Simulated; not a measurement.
# What PBE and PBE0 cost for Cd4

Cd4 has 4 atoms, and is taken here as neutral and with spin multiplicity 3, which need not be its ground state. A run at the PBE0/def2-TZVP level (160 basis functions) took 23 s, on 4 threads of an Arm Neoverse V1.

Neighbour distances: Cd–Cd 2.95 Å. Single points, computed with an electronic-structure code. Settings: def2-TZVP (160 functions); unrestricted; no search from other starts; core potential. Each one ran with 4 threads of an Arm Neoverse V1.
- PBE (started from an earlier run): 10 s; energy −671.09706 hartree
- r²SCAN (started from an earlier run): 32 s; energy −671.29528 hartree
- PBE0: 23 s; energy −671.04187 hartree

No ratio to PBE is drawn for r²SCAN or PBE0, because of different settings or a start from an earlier run.

The PBE0 run was launched with `dft run in.yaml --threads 4 --pin off --events-out ev --progress --plain --max-ram 3916MiB`.

Times are wall-clock times, each measured once on a shared host, where other jobs can slow it. The program was a development build of December 2026, and later builds may differ in speed. Results belong to these settings; their convergence is not shown here.
